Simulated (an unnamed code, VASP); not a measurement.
# BaPt2Ag4 at 2 levels of theory: results, times and hardware

The system is a crystal of composition BaPt2Ag4. A relaxation of cell and atoms at the r²SCAN level (14 atoms, 4×4×8 k mesh) needed 13 min in the unnamed code, on 2 threads of an Arm Neoverse V2, building on an earlier run.

Starting cell: 14 atoms, space group P4_2/mnm, edges of 8.021, 8.021 and 4.275 Å, angles of 90°, 19.65 Å³ per atom. Relaxation of cell and atoms, run with the unnamed code. Further output: DOS, Bader charges, populations and fields on a grid. Settings: plane waves to 500 eV with PAW; a 4×4×8 k mesh; no spin polarisation; started from an earlier run. r²SCAN took 13 min on 2 threads of an Arm Neoverse V2. Result: relaxed volume 20.90 Å³/atom, no gap.

Another cell: 14 atoms, space group P4_2/mnm, edges of 7.964, 7.964 and 4.245 Å, angles of 90°, 19.23 Å³ per atom. Single point with forces and stress, computed with VASP 6.6.1. Settings: plane waves to 520 eV with PAW (Ag, Ba_sv, Pt); a 5×5×8 k mesh; no spin polarisation; PBE. Result: no gap, pressure 13.3 GPa, largest force 0.685 eV/Å.

The forces show that the atoms are well away from equilibrium.

The r²SCAN run was launched with `dft run input.yaml --threads 2 --pin off --max-ram 2560MiB --backend cpu --events-out ev --progress --plain --runs-dir out`.

Times are wall-clock times, each measured once on a shared host, where other jobs can slow it. The times of the unnamed code are those of a development build of December 2026. Results belong to these settings; their convergence is not shown here.
